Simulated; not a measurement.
# The cost of calculations on C2H2AlBr

C2H2AlBr has 6 atoms, and is taken here with a charge of +1 and with spin multiplicity 2. A run at the CCSD/def2-mTZVPP level (106 basis functions) took 93 s, on 2 threads of an Arm Neoverse V2.

Neighbour distances include: C–Br 1.89 Å, Al–C 1.86 to 1.87 Å, C–C 1.36 Å, Al–H 1.57 Å. Single points, computed with an electronic-structure code. Each run used 2 threads of an Arm Neoverse V2.

| Method | Basis | Energy (hartree) | Correlation energy (hartree) | Wall time | Notes |
| --- | --- | --- | --- | --- | --- |
| revPBE | aug-cc-pVTZ (247 functions) | −2893.39234 | – | 20 s | unrestricted; density fitting; also forces |
| wPBEh | ANO-RCC-VTZP (165 functions) | −2925.74674 | – | 39 s | restricted open-shell |
| CCSD | def2-mTZVPP (106 functions) | −2891.41098 | −0.54908 | 93 s | 16 frozen orbitals; unrestricted |

No ratio to revPBE/aug-cc-pVTZ is drawn for CCSD/def2-mTZVPP, since the runs differ in settings.

The CCSD/def2-mTZVPP run was launched with `dft run in.yaml --threads 2 --pin off --events-out ev --progress --plain --max-ram 4352MiB`.

Times are wall-clock times, each measured once on a shared host, where other jobs can slow it. The times of the program are those of a development build of December 2026. Unless noted, its times include a search for a lower state from other starts. Results belong to these settings; their convergence is not shown here.
